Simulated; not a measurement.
# How long does CCSD(T) take for C2H5FOSi?

C2H5FOSi (SMILES FC1([SiH3])CO1) has 10 atoms, and is taken here as neutral and with spin multiplicity 1. A run at the CCSD(T)/def2-SVP level (99 basis functions) took 22 s, on 2 threads of an AMD EPYC (Zen 3). Every run below took under a minute.

Neighbour distances include: Si–C 1.91 Å, C–F 1.38 Å, C–O 1.40 to 1.44 Å, C–C 1.48 Å. Single points, computed with an electronic-structure code. Each run used 2 threads of an AMD EPYC (Zen 3).

| Method | Basis | Energy (hartree) | Correlation energy (hartree) | Wall time | Notes |
| --- | --- | --- | --- | --- | --- |
| MP2 | def2-TZVPP (236 functions) | −542.86940 | −0.93606 | 18 s | 9 frozen orbitals |
| CCSD(T) | def2-SVP (99 functions) | −542.32560 | −0.80185 | 22 s | 9 frozen orbitals |

No ratio is drawn from the two times, since the runs differ in settings.

Another geometry was used too. Neighbour distances include: Si–C 1.90 Å, C–F 1.38 Å, C–O 1.38 to 1.40 Å, C–C 1.46 Å. Single point, computed with an electronic-structure code. Settings: def2-SVP (99 functions); no search from other starts. r²SCAN-D4 took 3.3 s on 2 threads of an AMD EPYC (Zen 3). Result: energy −543.27947 hartree, HOMO–LUMO gap 7.08 eV.

The CCSD(T)/def2-SVP run was launched with `dft run input.yaml --threads 2 --pin off --max-ram 5220MiB --events-out events.jsonl --progress --plain --runs-dir runs`.

Times are wall-clock times, each measured once on a host shared with other jobs, which makes it rough. The program was a development build of December 2026, and later builds may differ in speed. Unless noted, its times include a search for a lower state from other starts. The results hold for the settings shown, and need not be converged.
